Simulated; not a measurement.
# C12H20Sn: results and run times by method

C12H20Sn has 33 atoms, and is taken here with a charge of +1 and with spin multiplicity 2. A run at the PBE0-D4/def2-SVP level (294 basis functions) took 35 s, on 4 threads of an Arm Neoverse V2. Every run below took under five minutes.

Neighbour distances: Sn–C 2.19 Å, C–C 1.34 to 1.49 Å, C–H 1.09 to 1.10 Å. Single points, run with an electronic-structure code. Settings: def2-SVP (294 functions); unrestricted; no search from other starts; core potential. Each run used 4 threads of an Arm Neoverse V2.

| Method | Energy (hartree) | Wall time | Notes |
| --- | --- | --- | --- |
| PBE-D4 | −682.27475 | 15 s | started from an earlier run |
| PBE0-D4 | −682.34162 | 35 s |  |

No cost ratio is given, since the runs differ in settings.

The starting geometry is the same as above. Geometry optimisation, run with an electronic-structure code. Settings: def2-SVP (294 functions); unrestricted; no search from other starts; core potential. r²SCAN-D4 took 4.2 min on 4 threads of an Arm Neoverse V2. Result: energy −682.68904 hartree.

The PBE0-D4 run was launched with `dft run in.yaml --threads 4 --pin off --events-out ev --progress --plain --max-ram 6963MiB`.

Times are wall-clock times, each measured once on a host shared with other jobs, which makes it rough. The program was a development build of December 2026, and later builds may differ in speed. The results hold for the settings shown, and need not be converged.
